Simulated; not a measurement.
# C6H7NSi: results and run times by method

C6H7NSi (SMILES C#CC1=C(N)[SiH2]C=C1) has 15 atoms, and is taken here as neutral and with spin multiplicity 1. A run at the r²SCAN-D4/def2-SVP level (151 basis functions) finished in 6.9 s, on 2 threads of an Intel Xeon at 2.5 GHz (Skylake/Cascade Lake). Every run below took under ten seconds.

Neighbour distances include: Si–C 1.87 to 1.90 Å, C–N 1.36 Å, C–C 1.20 to 1.45 Å, Si–H 1.46 to 1.47 Å. Single points, computed with an electronic-structure code. Hardware for each run: 2 threads of an Intel Xeon at 2.5 GHz (Skylake/Cascade Lake).
- r²SCAN-D4 (def2-SVP, 151 functions; no search from other starts): 6.9 s; energy −576.49941 hartree, HOMO–LUMO gap 2.66 eV
- HF (STO-3G, 51 functions): 1.2 s; energy −567.70946 hartree

No cost ratio is given, since the runs differ in settings.

The r²SCAN-D4/def2-SVP run was launched with `dft run input.yaml --threads 2 --pin off --max-ram 5220MiB --events-out events.jsonl --progress --plain --runs-dir runs`.

Each time is the wall time of a single run on a shared host, where other jobs can slow it. The program was a development build of December 2026, and later builds may differ in speed. Unless noted, its times include a search for a lower state from other starts. The results hold for the settings shown, and need not be converged.
